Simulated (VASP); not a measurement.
How long does HSE06 take for AmBr2?

The system is a crystal of composition AmBr2. A run at the HSE06 level (3 atoms, 4×4×2 k mesh) finished in 9.6 min in VASP, with 4 MPI ranks on an Intel Xeon Platinum 8375C (Ice Lake). Every run below took under ten minutes.

Cell: 3 atoms, space group P-3m1, edges of 4.550, 4.550 and 8.911 Å, angles of 90°, 90° and 120°, 53.25 Å³ per atom. Single points with forces, stress and populations, run with VASP 6.6.1. Settings: spin-polarised.

Method    Basis                 k mesh  Gap (eV)  Pressure (GPa)  Largest force (eV/Å)  Net moment (μB)  Wall time  Hardware                                                Notes
PBE+U     PAW (Am, Br), 500 eV  4×4×2   2.07      −0.1            0.021                 7.00             2.0 min    1 MPI rank, Intel Xeon Platinum 8559C (Emerald Rapids)  U = 4 eV on Am
PBEsol+U  PAW (Am, Br), 500 eV  6×6×4   1.95      −1.3            0.287                 7.00             2.1 min    1 MPI rank, Intel Xeon Platinum 8559C (Emerald Rapids)  U = 4 eV on Am
HSE06     PAW (Am, Br), 400 eV  4×4×2   1.91      −0.6            0.144                 7.00             9.6 min    4 MPI ranks, Intel Xeon Platinum 8375C (Ice Lake)

No ratio to PBE+U is drawn for HSE06, since the runs differ in hardware and settings. The time of HSE06 includes a first step with PBE, which took 25 s.

Each step of the HSE06 run was launched with:
    mpirun -np 4 vasp_std > vasp.out

Times are wall-clock times, each measured once on a host shared with other jobs, which makes it rough. Gaps are read on the k mesh, which can miss the band edges. Some runs may not have reached the lowest state. Results belong to these settings; their convergence is not shown here.
